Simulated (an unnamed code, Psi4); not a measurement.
# What ωB97X-D cost for C2H7NSi

C2H7NSi has 11 atoms, and is taken here with a charge of +1 and with spin multiplicity 2. A run at the ωB97X-D/def2-SVPD level (140 basis functions) needed 20 s in Psi4, on 1 thread of an Intel Xeon 6975P-C (Granite Rapids).

Neighbour distances: Si–C 1.90 Å, C–N 1.26 to 1.44 Å, Si–H 1.49 Å, C–H 1.10 to 1.11 Å. Single point, run with Psi4 1.11. Settings: def2-SVPD (140 functions); unrestricted; density fitting. ωB97X-D took 20 s on 1 thread of an Intel Xeon 6975P-C (Granite Rapids). Result: energy −424.04580 hartree.

Another geometry was used too. Neighbour distances: Si–C 1.93 Å, C–N 1.25 to 1.47 Å, Si–H 1.48 to 1.49 Å, C–H 1.07 to 1.09 Å. Single point, run with the unnamed code. Settings: 3-21G (54 functions); unrestricted. HF result: energy −420.56401 hartree.

⟨S²⟩ of the unrestricted determinant reaches 0.97, against 0.75 for a pure spin state.

The ωB97X-D/def2-SVPD run was launched with `psi4 -i calc.inp -o calc.out -n 1`.

Each time is the wall time of a single run on a host shared with other jobs, which makes it rough. The results hold for the settings shown, and need not be converged.
